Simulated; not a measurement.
# LuAu4 at 2 levels of theory: results, times and hardware

The system is a crystal of composition LuAu4. A relaxation of cell and atoms at the r²SCAN level (5 atoms, 10×10×10 k mesh) finished in 56 s, on 4 threads of an AMD EPYC 9R45 (Zen 5).

Starting cell: 5 atoms, space group I4/m, edges of 5.214 Å, angles of 99.2°, 99.2° and 132.9°, 19.03 Å³ per atom. Relaxations of cell and atoms, run with an electronic-structure code. Settings: a 10×10×10 k mesh; no spin polarisation.

| Method | Basis | Relaxed volume (Å³/atom) | Gap (eV) | Wall time | Hardware |
| --- | --- | --- | --- | --- | --- |
| PBE | PAW, 420 eV | 19.03 | none | 3.4 min | 1 thread, Arm Neoverse V1 |
| r²SCAN | PAW, 500 eV | 18.54 | none | 56 s | 4 threads, AMD EPYC 9R45 (Zen 5) |

No ratio is drawn from the two times, since the runs differ in hardware and settings.

The r²SCAN run was launched with `dft run input.yaml --threads 4 --pin off --max-ram 8192MiB --backend cpu --events-out ev --progress --plain --runs-dir out`.

Times are wall-clock times, each measured once on a shared host, where other jobs can slow it. The program was a development build of December 2026, and later builds may differ in speed. The results hold for the settings shown, and need not be converged.
